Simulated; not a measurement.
# C7H14: results and run times by method

C7H14 has 21 atoms, and is taken here with a charge of +1 and with spin multiplicity 2. A run at the CCSD(T)/def2-TZVPP level (413 basis functions) finished in 5.3 min, on one NVIDIA H100 GPU and 2 threads of an AMD EPYC 7R13 (Zen 3).

Neighbour distances: C–C 1.52 to 1.53 Å, C–H 1.09 to 1.10 Å. Single points, computed with an electronic-structure code. Settings: unrestricted. Hardware for each run: one NVIDIA H100 GPU and 2 threads of an AMD EPYC 7R13 (Zen 3).

| Method | Basis | Energy (hartree) | Correlation energy (hartree) | Wall time | Notes |
| --- | --- | --- | --- | --- | --- |
| PBE-D4 | def2-TZVPP (413 functions) | −274.54204 | – | 17 s |  |
| r²SCAN-D4 | def2-TZVPP (413 functions) | −274.74403 | – | 28 s |  |
| B3LYP-D4 | def2-TZVPP (413 functions) | −274.93946 | – | 19 s |  |
| PBE0-D4 | def2-TZVPP (413 functions) | −274.57651 | – | 20 s |  |
| ωB97M-V | def2-TZVPP (413 functions) | −274.73161 | – | 41 s |  |
| B2PLYP | def2-TZVPP (413 functions) | −274.62625 | – | 37 s | 7 frozen orbitals |
| MP2 | def2-QZVPP (819 functions) | −274.21579 | −1.26274 | 1.9 min | 7 frozen orbitals |
| CCSD(T) | def2-TZVPP (413 functions) | −274.27019 | −1.32998 | 5.3 min | 7 frozen orbitals |

No ratio to PBE-D4/def2-TZVPP is drawn for the higher levels, because of different settings or searches for a lower state. The T1 diagnostic reaches 0.072, so coupled cluster is less dependable here than usual.

The CCSD(T)/def2-TZVPP run was launched with `dft run in.yaml --threads 2 --pin off --events-out ev --progress --plain --max-ram 32768MiB --backend cuda --devices 0, --max-vram 18GiB`.

Times are wall-clock times, each measured once on a shared host, where other jobs can slow it. Other jobs may have used the GPU too. The times of the program are those of a development build of December 2026. Unless noted, its times include a search for a lower state from other starts. Results belong to these settings; their convergence is not shown here.
